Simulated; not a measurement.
# KAsF6 at 2 levels of theory: results, times and hardware

The system is a crystal of composition KAsF6. A run at the r²SCAN level (8 atoms, 6×6×6 k mesh) needed 14 s, on 2 threads of an Arm Neoverse V2. Every run below took under a minute.

Cell: 8 atoms, space group R-3, edges of 4.847 Å, angles of 97.8°, 13.80 Å³ per atom. Single points with forces, stress and bands on a path, run with an electronic-structure code. Settings: a 6×6×6 k mesh; no spin polarisation. Each one ran with 2 threads of an Arm Neoverse V2.

| Method | Basis | Gap (eV) | Pressure (GPa) | Largest force (eV/Å) | Wall time |
| --- | --- | --- | --- | --- | --- |
| PBE | PAW, 420 eV | 5.68 | 5.6 | 0.667 | 6.1 s |
| r²SCAN | PAW, 500 eV | 6.54 | 0.0 | 0.001 | 14 s |

No cost ratio is given, since the runs differ in settings.

The r²SCAN run was launched with `dft run input.yaml --threads 2 --pin off --max-ram 3686MiB --backend cpu --events-out ev --progress --plain --runs-dir out`.

Each time is the wall time of a single run on a shared host, where other jobs can slow it. The times of the program are those of a development build of December 2026. Gaps are read on the k mesh, which can miss the band edges. The results hold for the settings shown, and need not be converged.
